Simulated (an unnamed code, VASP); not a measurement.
What PBE and HSE06 cost for MgB15N15

The system is a supercell of composition MgB15N15. A run at the HSE06 level (31 atoms, 1×1×1 shifted k mesh) needed 9.0 s in the unnamed code, on 8 threads of an Intel Xeon Platinum 8259CL (Cascade Lake), building on an earlier run.

Cell: 31 atoms, edges of 6.277 Å, angles of 109.5°, 6.14 Å³ per atom. Single points with forces, run with the unnamed code. Settings: a 1×1×1 shifted k mesh; no spin polarisation. Hardware for each run: 8 threads of an Intel Xeon Platinum 8259CL (Cascade Lake).

Method  Basis                         Gap (eV)  Largest force (eV/Å)  Wall time  Notes
PBE     PAW (an earlier set), 550 eV  4.06      0.006                 1.6 s
r²SCAN  PAW (an earlier set), 500 eV  4.54      0.241                 1.9 s
HSE06   PAW (an earlier set), 420 eV  5.40      0.351                 9.0 s      started from an earlier run; also populations and analysis of states

No ratio to PBE is drawn for r²SCAN or HSE06, since the runs differ in settings. At one k point in this cell, the results of HSE06 may be off.

The cell is the same as above. Single points with forces and stress, computed with VASP 6.6.1. Settings: plane waves to 520 eV with PAW (B, Mg, N); a 1×1×1 shifted k mesh; no spin polarisation. Hardware for each run: 1 MPI rank on an Intel Xeon Platinum 8488C (Sapphire Rapids).

Method  Gap (eV)  Pressure (GPa)  Largest force (eV/Å)  Notes
PBE     4.05      11.7            0.015
r²SCAN  4.54      8.1             0.224
HSE06   5.39      2.9             0.319                 PRECFOCK = Fast; also fields on a grid

From PBE to HSE06 the gap goes from 4.05 to 5.39 eV.

The HSE06 (unnamed code) run was launched with:
    dft run input.yaml --threads 8 --pin off --max-ram 19783MiB --backend cpu --events-out ev --progress --plain --runs-dir out

Times are wall-clock times, each measured once on a shared host, where other jobs can slow it. The unnamed code was a development build of December 2026, and later builds may differ in speed. Gaps lie between the cell's highest filled and lowest empty level on the k mesh. The 1×1×1 mesh is coarse, and a denser one would cost more. The results hold for the settings shown, and need not be converged.
